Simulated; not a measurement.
# The cost of calculations on C2FLi

C2FLi has 4 atoms, and is taken here as neutral and with spin multiplicity 1. A run at the r²SCAN-D4/def2-SVP level (51 basis functions) needed 1.2 s, on 1 thread of an Intel Xeon Platinum 8259CL (Cascade Lake).

Neighbour distances: C–F 1.48 Å, C–C 1.21 Å, Li–F 1.76 Å, Li–C 1.91 Å. Single points, run with an electronic-structure code. Each one ran with 1 thread of an Intel Xeon Platinum 8259CL (Cascade Lake).

| Method | Basis | Energy (hartree) | Wall time | Notes |
| --- | --- | --- | --- | --- |
| r²SCAN-D4 | def2-SVP (51 functions) | −183.17981 | 1.2 s | no search from other starts |
| HF | STO-3G (20 functions) | −179.99668 | 0.14 s |  |

No ratio is drawn from the two times, since the runs differ in settings.

The r²SCAN-D4/def2-SVP run was launched with `dft run input.yaml --threads 1 --pin off --max-ram 2610MiB --events-out events.jsonl --progress --plain --runs-dir runs`.

Each time is the wall time of a single run on a shared host, where other jobs can slow it. The program was a development build of December 2026, and later builds may differ in speed. Unless noted, its times include a search for a lower state from other starts. The results hold for the settings shown, and need not be converged.
